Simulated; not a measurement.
# Sn5Se6S4: results and run times by method

The system is a periodic cell of composition Sn5Se6S4. A run at the HSE06 level (15 atoms, 2×2×2 k mesh) needed 3.1 min, on 4 threads of an Arm Neoverse V1.

Cell: 15 atoms, space group P1, edges of 5.949, 6.530 and 9.978 Å, angles of 109.1°, 89.9° and 90.1°, 24.42 Å³ per atom. Single points with bands on a path, run with an electronic-structure code. Settings: no spin polarisation. Each one ran with 4 threads of an Arm Neoverse V1.

| Method | Basis | k mesh | Gap (eV) | Pressure (GPa) | Largest force (eV/Å) | Wall time | Notes |
| --- | --- | --- | --- | --- | --- | --- | --- |
| PBE-D3(BJ) | PAW, 420 eV | 2×2×2 | 0.85 | −0.1 | 0.023 | 8.7 s | also forces and stress |
| r²SCAN | PAW, 500 eV | 6×6×4 | 1.01 | 0.3 | 0.350 | 3.9 min | also forces and stress |
| HSE06 | PAW, 420 eV | 2×2×2 | 1.52 | – | – | 3.1 min |  |

No ratio to PBE-D3(BJ) is drawn for r²SCAN or HSE06, since the runs differ in settings. From PBE-D3(BJ) to HSE06 the gap goes from 0.85 to 1.52 eV.

The HSE06 run was launched with `dft run input.yaml --threads 4 --pin off --max-ram 10240MiB --backend cpu --events-out ev --progress --plain --runs-dir out`.

Times are wall-clock times, each measured once on a host shared with other jobs, which makes it rough. The times of the program are those of a development build of December 2026. Gaps are read on the k mesh, which can miss the band edges. The results hold for the settings shown, and need not be converged.
